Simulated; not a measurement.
The cost of calculations on In2H6O2

In2H6O2 (SMILES [OH+]=[InH-][InH2-][OH2+]) has 10 atoms, and is taken here as neutral and with spin multiplicity 1. A run at the CCSD(T)/def2-SVP level (110 basis functions) needed 18 s, on 2 threads of an Arm Neoverse V2. Every run below took under a minute.

Neighbour distances: In–In 2.80 Å, In–O 2.10 to 2.30 Å, In–H 1.73 to 1.75 Å, O–H 0.96 to 1.03 Å. Single points, computed with an electronic-structure code. Settings: core potential. Each one ran with 2 threads of an Arm Neoverse V2.

Method   Basis                       Energy (hartree)  Correlation energy (hartree)  Wall time  Notes
MP2      def2-TZVPP (246 functions)  −532.83606        −1.10520                      6.6 s      10 frozen orbitals
CCSD(T)  def2-SVP (110 functions)    −532.16680        −0.64186                      18 s       10 frozen orbitals

No cost ratio is given, since the runs differ in settings.

Another geometry was used too. Neighbour distances: In–In 2.87 Å, In–O 2.11 to 2.33 Å, In–H 1.75 to 1.85 Å, O–H 0.96 to 1.03 Å. Single point, computed with an electronic-structure code. Settings: def2-SVP (110 functions); no search from other starts; core potential. r²SCAN-D4 took 1.8 s on 2 threads of an Arm Neoverse V2. Result: energy −534.28114 hartree, HOMO–LUMO gap 3.94 eV.

The CCSD(T)/def2-SVP run was launched with:
    dft run input.yaml --threads 2 --pin off --max-ram 5220MiB --events-out events.jsonl --progress --plain --runs-dir runs

Each time is the wall time of a single run on a shared host, where other jobs can slow it. The times of the program are those of a development build of December 2026. Unless noted, its times include a search for a lower state from other starts. The results hold for the settings shown, and need not be converged.
